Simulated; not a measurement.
# Zn16SbO15 at 2 levels of theory: results, times and hardware

The system is a supercell of composition Zn16SbO15. A run at the r²SCAN level (32 atoms, 3×3×2 k mesh) needed 2.3 min, on 4 threads of an Arm Neoverse V1. Every run below took under ten minutes.

Starting cell: 32 atoms, edges of 6.499, 6.499 and 10.411 Å, angles of 90°, 90° and 120°, 11.90 Å³ per atom. Relaxation of the atoms, computed with an electronic-structure code. Further output: populations, fields on a grid and field gradients. Settings: plane waves to 420 eV with PAW; a 3×3×2 k mesh; spin-polarised. PBE took 5.6 min on 4 threads of an Arm Neoverse V1. Result: no gap, net moment 0.67 μB.

Cell: 32 atoms, edges of 6.499, 6.499 and 10.411 Å, angles of 90°, 90° and 120°, 11.90 Å³ per atom. Its atoms' positions may differ from those above. Single point with forces, stress, populations and field gradients, computed with an electronic-structure code. Settings: plane waves to 500 eV with PAW; a 3×3×2 k mesh; spin-polarised. r²SCAN took 2.3 min on 4 threads of an Arm Neoverse V1. Result: no gap, pressure 7.2 GPa, largest force 0.219 eV/Å, net moment 0.67 μB.

The r²SCAN run was launched with `dft run input.yaml --threads 4 --pin off --max-ram 10240MiB --backend cpu --events-out ev --progress --plain --runs-dir out`.

Times are wall-clock times, each measured once on a shared host, where other jobs can slow it. The program was a development build of December 2026, and later builds may differ in speed. With spin, its times can include a search for a lower state. The results hold for the settings shown, and need not be converged.
